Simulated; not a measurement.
# CH2BrF2: results and run times by method

CH2BrF2 has 6 atoms, and is taken here with a charge of −1 and with spin multiplicity 1. A run at the CCSD(T)/def2-TZVPPD level (208 basis functions) took 88 s, on 4 threads of a virtual AMD Turin. Every run below took under five minutes.

Neighbour distances: C–F 1.37 Å, C–H 1.09 Å. No bond of normal length joins CH2F2 and Br, which come within 3.00 Å. Single points, computed with an electronic-structure code. Hardware for each run: 4 threads of a virtual AMD Turin.

| Method | Basis | Energy (hartree) | Correlation energy (hartree) | HOMO–LUMO gap (eV) | Wall time | Notes |
| --- | --- | --- | --- | --- | --- | --- |
| BLYP-D4 | def2-TZVPPD (208 functions) | −2813.34880 | – | – | 1.4 s |  |
| PBE-D4 | def2-TZVPPD (208 functions) | −2812.72288 | – | – | 1.3 s |  |
| B97M-V | def2-TZVPPD (208 functions) | −2812.80963 | – | – | 4.0 s |  |
| r²SCAN-D4 | def2-TZVPPD (208 functions) | −2813.22681 | – | – | 2.3 s |  |
| HF | STO-3G (35 functions) | −2779.16935 | – | – | 0.20 s |  |
| B3LYP-D4 | def2-TZVPPD (208 functions) | −2813.38969 | – | – | 2.2 s |  |
| PBE0-D4 | def2-TZVPPD (208 functions) | −2812.81456 | – | 5.23 | 1.7 s |  |
| ωB97M-V | def2-TZVPPD (208 functions) | −2813.13738 | – | – | 4.3 s |  |
| B2PLYP | def2-TZVPPD (208 functions) | −2812.82784 | – | – | 2.9 s | 12 frozen orbitals |
| MP2 | def2-QZVPPD (359 functions) | −2811.90680 | −1.33804 | – | 7.5 s | 12 frozen orbitals |
| RPA@PBE | def2-TZVPPD (208 functions) | −2811.91973 | −1.46174 | – | 2.9 s | 12 frozen orbitals |
| CCSD(T) | def2-TZVPPD (208 functions) | −2811.52044 | −1.00989 | – | 88 s | 12 frozen orbitals |

With matching settings and hardware, B2PLYP/def2-TZVPPD took about 2.2 times as long as PBE-D4/def2-TZVPPD, RPA@PBE/def2-TZVPPD about 2.2 times and CCSD(T)/def2-TZVPPD about 67 times. No ratio to PBE-D4/def2-TZVPPD is drawn for MP2/def2-QZVPPD, since the runs differ in settings.

The CCSD(T)/def2-TZVPPD run was launched with `dft run in.yaml --threads 4 --pin off --events-out ev --progress --plain --max-ram 9574MiB`.

Each time is the wall time of a single run on a shared host, where other jobs can slow it. The program was a development build of December 2026, and later builds may differ in speed. Unless noted, its times include a search for a lower state from other starts. Results belong to these settings; their convergence is not shown here.
